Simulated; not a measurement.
# Pt4Sn2: results and run times by method

Pt4Sn2 has 6 atoms, and is taken here as neutral and with spin multiplicity 1. A run at the RPA@PBE/def2-TZVP level (260 basis functions) needed 95 s, on 4 threads of an Arm Neoverse V1, building on an earlier run. Every run below took under five minutes.

Neighbour distances: Pt–Pt 2.55 to 2.66 Å, Pt–Sn 2.65 to 2.81 Å. Single points, run with an electronic-structure code. Settings: def2-TZVP (260 functions); no search from other starts; core potential; started from an earlier run. Each run used 4 threads of an Arm Neoverse V1.

| Method | Energy (hartree) | Correlation energy (hartree) | HOMO–LUMO gap (eV) | Dipole (D) | Wall time | Notes |
| --- | --- | --- | --- | --- | --- | --- |
| PBE-D4 | −906.49102 | – | 0.17 | 1.35 | 9.0 s | also forces |
| r²SCAN-D4 | −906.63803 | – | 0.31 | – | 18 s |  |
| HF | −900.47105 | – | 6.07 | – | 13 s |  |
| PBE0-D4 | −906.22766 | – | 1.67 | – | 21 s |  |
| r²SCAN0-D4 | −906.27491 | – | 1.78 | – | 26 s |  |
| ωB97M-V | −905.72902 | – | 5.21 | – | 70 s |  |
| MP2 | −903.10767 | −2.63661 | – | – | 23 s | 8 frozen orbitals |
| RPA@PBE | −903.56846 | −3.26227 | – | – | 95 s | 8 frozen orbitals |

No ratio to PBE-D4 is drawn for the higher levels, since the runs differ in settings.

The RPA@PBE run was launched with `dft run in.yaml --threads 4 --pin off --events-out ev --progress --plain --max-ram 4787MiB`.

Times are wall-clock times, each measured once on a host shared with other jobs, which makes it rough. The program was a development build of December 2026, and later builds may differ in speed. Results belong to these settings; their convergence is not shown here.
